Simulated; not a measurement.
What PBE and r²SCAN cost for Cu36CHO2

The system is a slab of composition Cu36CHO2. A run at the r²SCAN level (40 atoms, 4×4×1 k mesh) took 12 s, on one NVIDIA H100 GPU and 2 threads of an AMD EPYC 7R13 (Zen 3). Every run below took under a minute.

Cell: 40 atoms, edges of 7.658, 7.658 and 22.753 Å, angles of 90°, 90° and 60°. Single points with forces, computed with an electronic-structure code. Settings: a 4×4×1 k mesh; no spin polarisation. Each run used one NVIDIA H100 GPU and 2 threads of an AMD EPYC 7R13 (Zen 3).

Method  Basis        Gap (eV)  Largest force (eV/Å)  Wall time
PBE     PAW, 420 eV  none      0.300                 6.5 s
RPBE    PAW, 420 eV  none      0.474                 13 s
r²SCAN  PAW, 500 eV  none      0.828                 12 s

No ratio to PBE is drawn for r²SCAN, since the runs differ in settings.

Times are wall-clock times, each measured once on a host shared with other jobs, which makes it rough. Other jobs may have used the GPU too. The times of the program are those of a development build of December 2026. Results belong to these settings; their convergence is not shown here.
